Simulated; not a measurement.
GaSiNH2ClF: results and run times by method

GaSiNH2ClF (SMILES N[Si-](Cl)[Ga+][F]) has 7 atoms, and is taken here as neutral and with spin multiplicity 1. A run at the r²SCAN-D4/def2-SVP level (106 basis functions) needed 1.1 s, on 2 threads of an Intel Xeon 6975P-C (Granite Rapids). Every run below took under ten seconds.

Neighbour distances include: Ga–Si 2.77 Å, Ga–F 1.87 Å, Si–Cl 2.12 Å, Si–N 1.70 Å. Single points, run with an electronic-structure code. Each run used 2 threads of an Intel Xeon 6975P-C (Granite Rapids).

Method     Basis                     Energy (hartree)  HOMO–LUMO gap (eV)  Wall time  Notes
r²SCAN-D4  def2-SVP (106 functions)  −2829.71073       3.23                1.1 s      no search from other starts
HF         STO-3G (48 functions)     −2793.99316       –                   0.78 s

No ratio is drawn from the two times, since the runs differ in settings.

The r²SCAN-D4/def2-SVP run was launched with:
    dft run input.yaml --threads 2 --pin off --max-ram 4350MiB --events-out events.jsonl --progress --plain --runs-dir runs

Times are wall-clock times, each measured once on a host shared with other jobs, which makes it rough. The program was a development build of December 2026, and later builds may differ in speed. Unless noted, its times include a search for a lower state from other starts. The results hold for the settings shown, and need not be converged.
